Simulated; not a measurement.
# Timings for GeSiHF3: HF and r²SCAN

GeSiHF3 (SMILES [F][GeH]=[Si](F)F) has 6 atoms, and is taken here as neutral and with spin multiplicity 1. A run at the r²SCAN-D4/def2-SVP level (97 basis functions) took 1.8 s, on 1 thread of an Intel Xeon 6975P-C (Granite Rapids). Every run below took under ten seconds.

Neighbour distances: Ge–Si 2.51 Å, Ge–F 1.82 Å, Si–F 1.61 Å, Ge–H 1.79 Å. Single points, run with an electronic-structure code. Hardware for each run: 1 thread of an Intel Xeon 6975P-C (Granite Rapids).
- r²SCAN-D4 (def2-SVP, 97 functions; no search from other starts): 1.8 s; energy −2665.96580 hartree, HOMO–LUMO gap 3.11 eV
- HF (STO-3G, 43 functions): 0.26 s; energy −2631.98611 hartree

No ratio is drawn from the two times, since the runs differ in settings.

The r²SCAN-D4/def2-SVP run was launched with `dft run input.yaml --threads 1 --pin off --max-ram 2610MiB --events-out events.jsonl --progress --plain --runs-dir runs`.

Times are wall-clock times, each measured once on a host shared with other jobs, which makes it rough. The program was a development build of December 2026, and later builds may differ in speed. Unless noted, its times include a search for a lower state from other starts. Results belong to these settings; their convergence is not shown here.
